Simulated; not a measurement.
# What MP2 and CCSD(T) cost for C2HClF

C2HClF (SMILES [H][C-]=C(F)Cl) has 5 atoms, and is taken here with a charge of −1 and with spin multiplicity 1. A run at the CCSD(T)/def2-SVPD level (98 basis functions) needed 20 s, on 1 thread of an AMD EPYC (Zen 3). Every run below took under a minute.

Neighbour distances: C–Cl 2.17 Å, C–F 1.33 Å, C–C 1.28 Å, C–H 1.09 Å. Single points, computed with an electronic-structure code. Hardware for each run: 1 thread of an AMD EPYC (Zen 3).

| Method | Basis | Energy (hartree) | Correlation energy (hartree) | Wall time | Notes |
| --- | --- | --- | --- | --- | --- |
| MP2 | def2-TZVPPD (182 functions) | −636.03363 | −0.78086 | 10 s | 8 frozen orbitals |
| CCSD(T) | def2-SVPD (98 functions) | −635.57979 | −0.68117 | 20 s | 8 frozen orbitals |

No ratio is drawn from the two times, since the runs differ in settings.

The CCSD(T)/def2-SVPD run was launched with `dft run input.yaml --threads 1 --pin off --max-ram 2610MiB --events-out events.jsonl --progress --plain --runs-dir runs`.

Times are wall-clock times, each measured once on a shared host, where other jobs can slow it. The times of the program are those of a development build of December 2026. Unless noted, its times include a search for a lower state from other starts. Results belong to these settings; their convergence is not shown here.
